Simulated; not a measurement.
# The cost of calculations on Cd9Te8

Cd9Te8 has 17 atoms, and is taken here with a charge of +1 and with spin multiplicity 2. A run at the PBE-QIDH/def2-SVP level (487 basis functions) finished in 15 s, on one NVIDIA H100 GPU and 2 threads of an AMD EPYC 7R13 (Zen 3), building on an earlier run. Every run below took under a minute.

Neighbour distances: Te–Te 2.71 to 2.93 Å, Cd–Te 2.78 to 3.50 Å, Cd–Cd 2.87 to 3.58 Å. Single points, computed with an electronic-structure code. Settings: def2-SVP (487 functions); unrestricted; no search from other starts; density fitting; core potential; started from an earlier run. Each one ran with one NVIDIA H100 GPU and 2 threads of an AMD EPYC 7R13 (Zen 3).
- PBE-D4 (also forces): 9.0 s; energy −3654.17310 hartree
- r²SCAN-D4: 11 s; energy −3655.47421 hartree
- PBE0-D4: 11 s; energy −3654.19699 hartree
- PBE-QIDH (32 frozen orbitals): 15 s; energy −3650.31837 hartree

No ratio to PBE-D4 is drawn for r²SCAN-D4, PBE0-D4 or PBE-QIDH, since the runs differ in settings. ⟨S²⟩ of the unrestricted determinant reaches 1.16, against 0.75 for a pure spin state.

The PBE-QIDH run was launched with `dft run in.yaml --threads 2 --pin off --events-out ev --progress --plain --max-ram 32768MiB --backend cuda --devices 0, --max-vram 18GiB`.

Times are wall-clock times, each measured once on a host shared with other jobs, which makes it rough. Other jobs may have used the GPU too. The times of the program are those of a development build of December 2026. The results hold for the settings shown, and need not be converged.
